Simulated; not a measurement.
# The cost of calculations on VAg3O4

The system is a crystal of composition VAg3O4. A run at the HSE06 level (16 atoms, 4×4×2 k mesh) needed 3.7 min, on one NVIDIA H100 GPU and 2 threads of an AMD EPYC 7R13 (Zen 3). Every run below took under five minutes.

Cell: 16 atoms, space group C2/c, edges of 5.625, 5.625 and 10.206 Å, angles of 112.9°, 112.9° and 52.6°, 14.45 Å³ per atom. Single points with forces, stress and bands on a path, computed with an electronic-structure code. Settings: no spin polarisation. Hardware for each run: one NVIDIA H100 GPU and 2 threads of an AMD EPYC 7R13 (Zen 3).

| Method | Basis | k mesh | Gap (eV) | Pressure (GPa) | Largest force (eV/Å) | Wall time | Notes |
| --- | --- | --- | --- | --- | --- | --- | --- |
| PBE | PAW, 420 eV | 6×6×4 | 0.94 | 4.0 | 0.387 | 15 s | also fields on a grid |
| r²SCAN | PAW, 500 eV | 6×6×4 | 1.20 | 0.0 | 0.004 | 27 s |  |
| HSE06 | PAW, 420 eV | 4×4×2 | 2.08 | 0.4 | 0.746 | 3.7 min | also fields on a grid |
| PBE0 | PAW, 420 eV | 4×4×2 | 2.81 | 0.2 | 0.764 | 3.3 min |  |

No ratio to PBE is drawn for r²SCAN, HSE06 or PBE0, since the runs differ in settings.

Starting cell: 16 atoms, space group C2/c, edges of 5.837, 5.837 and 10.194 Å, angles of 113.5°, 113.5° and 52.2°, 15.36 Å³ per atom. Relaxation of cell and atoms, computed with an electronic-structure code. Settings: plane waves to 500 eV with PAW; a 6×6×4 k mesh; no spin polarisation. r²SCAN took 44 s on one NVIDIA H100 GPU and 2 threads of an AMD EPYC 7R13 (Zen 3). Result: relaxed volume 14.45 Å³/atom, gap 1.20 eV.

Each time is the wall time of a single run on a host shared with other jobs, which makes it rough. Other jobs may have used the GPU too. The times of the program are those of a development build of December 2026. Gaps are read on the k mesh, which can miss the band edges. Results belong to these settings; their convergence is not shown here.
